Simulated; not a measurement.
# CH2BrMgSi: results and run times by method

CH2BrMgSi (SMILES [SiH+]=[CH][Mg][Br]) has 6 atoms, and is taken here with a charge of +1 and with spin multiplicity 1. A run at the r²SCAN-D4/def2-SVP level (92 basis functions) took 1.5 s, on 2 threads of an Arm Neoverse V2. Every run below took under ten seconds.

Neighbour distances include: Mg–Br 2.29 Å, Si–C 1.72 Å, Mg–C 2.17 Å, Si–H 1.45 Å. Single points, run with an electronic-structure code. Each one ran with 2 threads of an Arm Neoverse V2.

| Method | Basis | Energy (hartree) | Wall time | Notes |
| --- | --- | --- | --- | --- |
| r²SCAN-D4 | def2-SVP (92 functions) | −3102.13981 | 1.5 s | no search from other starts |
| HF | STO-3G (43 functions) | −3065.74105 | 0.16 s |  |

No cost ratio is given, since the runs differ in settings.

The r²SCAN-D4/def2-SVP run was launched with `dft run input.yaml --threads 2 --pin off --max-ram 4350MiB --events-out events.jsonl --progress --plain --runs-dir runs`.

Each time is the wall time of a single run on a shared host, where other jobs can slow it. The times of the program are those of a development build of December 2026. Unless noted, its times include a search for a lower state from other starts. The results hold for the settings shown, and need not be converged.
